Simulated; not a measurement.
# Timings for C2HGeO: HF and r²SCAN

C2HGeO (SMILES [C-]#C[O+]=[Ge-2].[H+]) has 5 atoms, and is taken here with a charge of −1 and with spin multiplicity 1. A run at the r²SCAN-D4/def2-SVPD level (109 basis functions) took 1.6 s, on 2 threads of an Arm Neoverse V1. Every run below took under ten seconds.

Neighbour distances: Ge–O 1.66 Å, C–O 1.37 Å, C–C 1.22 Å. No bond of normal length joins C2GeO and H, which come within 2.01 Å. Single points, computed with an electronic-structure code. Each one ran with 2 threads of an Arm Neoverse V1.
- r²SCAN-D4 (def2-SVPD, 109 functions; no search from other starts): 1.6 s; energy −2228.43752 hartree
- HF (STO-3G, 34 functions): 0.14 s; energy −2200.59022 hartree

No ratio is drawn from the two times, since the runs differ in settings.

The r²SCAN-D4/def2-SVPD run was launched with `dft run input.yaml --threads 2 --pin off --max-ram 4350MiB --events-out events.jsonl --progress --plain --runs-dir runs`.

Each time is the wall time of a single run on a host shared with other jobs, which makes it rough. The program was a development build of December 2026, and later builds may differ in speed. Unless noted, its times include a search for a lower state from other starts. The results hold for the settings shown, and need not be converged.
